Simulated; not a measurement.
# How long does CCSD(T) take for Si5PH12?

Si5PH12 has 18 atoms, and is taken here with a charge of +2 and with spin multiplicity 2. A run at the CCSD(T)/def2-SVP level (168 basis functions) finished in 1.9 min, on 4 threads of an Arm Neoverse V2, building on an earlier run. Every run below took under five minutes.

Neighbour distances: Si–P 2.31 Å, Si–Si 2.35 Å, P–H 1.42 Å, Si–H 1.49 Å. Single points, run with an electronic-structure code. Settings: unrestricted; no search from other starts. Hardware for each run: 4 threads of an Arm Neoverse V2.

| Method | Basis | Energy (hartree) | Correlation energy (hartree) | Wall time | Notes |
| --- | --- | --- | --- | --- | --- |
| PBE-D4 | def2-TZVP (294 functions) | −1794.47414 | – | 9.5 s | started from an earlier run |
| PBE0-D4 | def2-TZVP (294 functions) | −1794.64775 | – | 40 s |  |
| CCSD(T) | def2-SVP (168 functions) | −1791.86404 | −0.72980 | 1.9 min | 30 frozen orbitals; started from an earlier run |

No ratio to PBE-D4/def2-TZVP is drawn for PBE0-D4/def2-TZVP or CCSD(T)/def2-SVP, since the runs differ in settings.

The CCSD(T)/def2-SVP run was launched with `dft run in.yaml --threads 4 --pin off --events-out ev --progress --plain --max-ram 4787MiB`.

Each time is the wall time of a single run on a host shared with other jobs, which makes it rough. The times of the program are those of a development build of December 2026. Results belong to these settings; their convergence is not shown here.
